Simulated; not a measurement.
# Timings for Li8HF7: PBEsol and HSE06

The system is a periodic cell of composition Li8HF7. A run at the HSE06 level (64 atoms, 1×1×1 shifted k mesh) needed 10 s, on one NVIDIA GB300 GPU and 8 threads of an Arm Neoverse V2. Every run below took under a minute.

Cell: 64 atoms, space group Cm, edges of 8.016 Å, angles of 90°, 8.05 Å³ per atom. Single point with forces, populations and analysis of states, computed with an electronic-structure code. Settings: plane waves to 420 eV with PAW; a 1×1×1 shifted k mesh; no spin polarisation; symmetry off. HSE06 took 10 s on one NVIDIA GB300 GPU and 8 threads of an Arm Neoverse V2. Result: gap 8.64 eV, largest force 0.021 eV/Å.

Starting cell: 64 atoms, space group P1, edges of 8.009 Å, angles of 90°, 8.03 Å³ per atom. Relaxation of the atoms and part of the cell, computed with an electronic-structure code. Further output: populations. Settings: plane waves to 420 eV with PAW; a 1×1×1 shifted k mesh; no spin polarisation; symmetry off. PBEsol took 4.1 s on one NVIDIA GB300 GPU and 8 threads of an Arm Neoverse V2. Result: relaxed volume 8.05 Å³/atom, gap 6.93 eV.

The HSE06 run was launched with `dft run in.yaml --threads 8 --pin off --max-ram 118750MiB --runs-dir r --events-out ev --progress --plain --backend cuda --devices 0,`.

Times are wall-clock times, each measured once on a host shared with other jobs, which makes it rough. Other jobs may have used the GPU too. The program was a development build of December 2026, and later builds may differ in speed. Gaps are read on the k mesh, which can miss the band edges. The 1×1×1 mesh is coarse, and a denser one would cost more. The results hold for the settings shown, and need not be converged.
